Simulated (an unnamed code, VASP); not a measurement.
# RbRu2: results and run times by method

The system is a crystal of composition RbRu2. A run at the r²SCAN level (6 atoms, 7×7×7 k mesh) needed 8.4 min in VASP, with 1 MPI rank on an AMD EPYC (Zen 5).

Starting cell: 6 atoms, space group F-43m, edges of 5.939 Å, angles of 60°, 24.69 Å³ per atom. Relaxation of cell and atoms, computed with the unnamed code. Settings: plane waves to 420 eV with PAW; a 4×4×4 k mesh; no spin polarisation; PBE. Result: relaxed volume 20.18 Å³/atom, no gap.

Another cell: 6 atoms, space group Fd-3m, edges of 5.888 Å, angles of 60°, 24.06 Å³ per atom. Single point, computed with VASP 6.6.1. Settings: plane waves to 550 eV with PAW (Rb_sv, Ru_pv); a 7×7×7 k mesh; no spin polarisation. r²SCAN took 8.4 min with 1 MPI rank on an AMD EPYC (Zen 5). Result: no gap, pressure −11.9 GPa.

The time of r²SCAN includes a first step with PBE, which took 1.9 min.

Each step of the r²SCAN run was launched with `mpirun -np 1 vasp_std > vasp.out`.

Times are wall-clock times, each measured once on a host shared with other jobs, which makes it rough. The results hold for the settings shown, and need not be converged.
